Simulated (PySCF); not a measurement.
# C5H6BCl2F: results and run times by method

C5H6BCl2F (SMILES FC1C(B(Cl)Cl)C12CC2) has 15 atoms, and is taken here as neutral and with spin multiplicity 1. An NMR calculation at the PBE0/pcSseg-1 level (197 basis functions) needed 29 s in PySCF, on 1 thread of an AMD EPYC 7B13 (Zen 3). Every run below took under five minutes.

Neighbour distances include: B–Cl 1.72 Å, C–F 1.36 Å, C–C 1.46 to 1.54 Å, B–C 1.55 Å. NMR calculations with field gradients, run with PySCF 2.14.0 (with in-house routines). Settings: density fitting. Each run used 1 thread of an AMD EPYC 7B13 (Zen 3).

| Method | Basis | Mean C shielding (ppm) | Mean H shielding (ppm) | HOMO–LUMO gap (eV) | Wall time |
| --- | --- | --- | --- | --- | --- |
| LC-ωPBE | def2-SVPD (245 functions) | 169.5 | 30.03 | 11.75 | 81 s |
| PBE0 | pcSseg-1 (197 functions) | 152.9 | 29.78 | 6.84 | 29 s |

No cost ratio is given, since the runs differ in settings.

Times are wall-clock times, each measured once on a host shared with other jobs, which makes it rough. The results hold for the settings shown, and need not be converged.
